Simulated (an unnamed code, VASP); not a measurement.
# Cs: results and run times by method

The system is a crystal of composition Cs.

Starting cell: 1 atom, space group I4/mmm, edges of 5.649 Å, angles of 121.7°, 121.7° and 87°, 123.95 Å³ per atom. Relaxations of cell and atoms, computed with VASP 6.6.1. Settings: no spin polarisation.

| Method | Basis | k mesh | Relaxed volume (Å³/atom) | Gap (eV) | Wall time | Hardware |
| --- | --- | --- | --- | --- | --- | --- |
| LDA | PAW (Cs_sv), 600 eV | 7×7×7 | 96.28 | none | 3.6 min | 1 MPI rank, Intel Xeon Platinum 8259CL (Cascade Lake) |
| PBEsol | PAW (Cs_sv), 600 eV | 7×7×7 | 108.23 | none | 6.5 min | 1 MPI rank, Intel Xeon Platinum 8259CL (Cascade Lake) |
| r²SCAN | PAW (Cs_sv), 600 eV | 7×7×7 | 123.43 | none | 13 min | 1 MPI rank, Intel Xeon 6975P-C (Granite Rapids) |
| r²SCAN | PAW (Cs_sv), 550 eV | 12×12×12 | 124.30 | none | 2.0 h | 1 MPI rank, Intel Xeon |

No ratio to LDA is drawn for r²SCAN (7×7×7 mesh) or r²SCAN (12×12×12 mesh), since the runs differ in hardware and settings. The cell relaxes to 123.43 Å³ per atom with r²SCAN (7×7×7 mesh), against 96.28 with LDA. The time of r²SCAN (7×7×7 mesh) includes a first step with PBE, which took 16 s. The time of r²SCAN (12×12×12 mesh) includes a first relaxation with PBE, which took 16 min.

Another cell: 1 atom, space group I4/mmm, edges of 5.414 Å, angles of 121.7°, 121.7° and 87°, 109.07 Å³ per atom. Single point with forces, stress, Bader charges, populations and fields on a grid, computed with the unnamed code. Settings: plane waves to 420 eV with PAW; a 4×4×4 k mesh; no spin polarisation; HSE06. Result: no gap, pressure 0.3 GPa.

The HSE06 run was launched with `dft run input.yaml --threads 2 --pin off --max-ram 5632MiB --backend cpu --events-out ev --progress --plain --runs-dir out`.

Times are wall-clock times, each measured once on a shared host, where other jobs can slow it. Results belong to these settings; their convergence is not shown here.
